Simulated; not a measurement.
# How long does r²SCAN take for BaI2?

The system is a crystal of composition BaI2. A relaxation of cell and atoms at the r²SCAN+rVV10 level (12 atoms, 4×4×2 k mesh) took 16 s, on one NVIDIA H100 GPU and 2 threads of an AMD EPYC 7R13 (Zen 3).

Starting cell: 12 atoms, space group Pnma, edges of 8.760, 5.228 and 10.561 Å, angles of 90°, 40.31 Å³ per atom. Relaxation of cell and atoms, computed with an electronic-structure code. Settings: plane waves to 500 eV with PAW; a 4×4×2 k mesh; no spin polarisation. r²SCAN+rVV10 took 16 s on one NVIDIA H100 GPU and 2 threads of an AMD EPYC 7R13 (Zen 3). Result: relaxed volume 41.73 Å³/atom, gap 3.66 eV.

Starting cell: 12 atoms, space group Pnma, edges of 8.996, 5.372 and 10.826 Å, angles of 90°, 43.60 Å³ per atom. Relaxation of cell and atoms, run with an electronic-structure code. Settings: plane waves to 420 eV with PAW; a 4×4×2 k mesh; no spin polarisation. PBE-D3(BJ) took 6.1 min on 1 thread of an AMD EPYC 7R43 (Zen 3). Result: relaxed volume 41.26 Å³/atom, gap 3.35 eV.

Each time is the wall time of a single run on a host shared with other jobs, which makes it rough. Other jobs may have used the GPU too. The times of the program are those of a development build of December 2026. Gaps are read on the k mesh, which can miss the band edges. The results hold for the settings shown, and need not be converged.
